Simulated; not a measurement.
# What PBE and HSE06 cost for W17InS36

The system is a supercell of composition W17InS36 with a charge of −1 per cell. A run at the HSE06 level (54 atoms, 1×1×1 shifted k mesh) needed 14 s, on one NVIDIA H100 GPU and 2 threads of an AMD EPYC 7R13 (Zen 3), building on an earlier run. Every run below took under a minute.

Cell: 54 atoms, edges of 9.381, 9.381 and 12.165 Å, angles of 90°, 90° and 120°, 17.17 Å³ per atom. Single points with forces, computed with an electronic-structure code. Settings: a 1×1×1 shifted k mesh; no spin polarisation. Hardware for each run: one NVIDIA H100 GPU and 2 threads of an AMD EPYC 7R13 (Zen 3).

| Method | Basis | Gap (eV) | Largest force (eV/Å) | Wall time | Notes |
| --- | --- | --- | --- | --- | --- |
| PBE | PAW (an earlier set), 550 eV | 0.39 | 0.026 | 2.5 s |  |
| r²SCAN | PAW (an earlier set), 500 eV | 0.45 | 0.332 | 3.4 s |  |
| HSE06 | PAW (an earlier set), 420 eV | – | 0.562 | 14 s | started from an earlier run; also populations and analysis of states |

No ratio to PBE is drawn for r²SCAN or HSE06, since the runs differ in settings. At one k point in this cell, the results of HSE06 may be off.

Times are wall-clock times, each measured once on a shared host, where other jobs can slow it. Other jobs may have used the GPU too. The program was a development build of December 2026, and later builds may differ in speed. Gaps lie between the cell's highest filled and lowest empty level on the k mesh. The 1×1×1 mesh is coarse, and a denser one would cost more. Results belong to these settings; their convergence is not shown here.
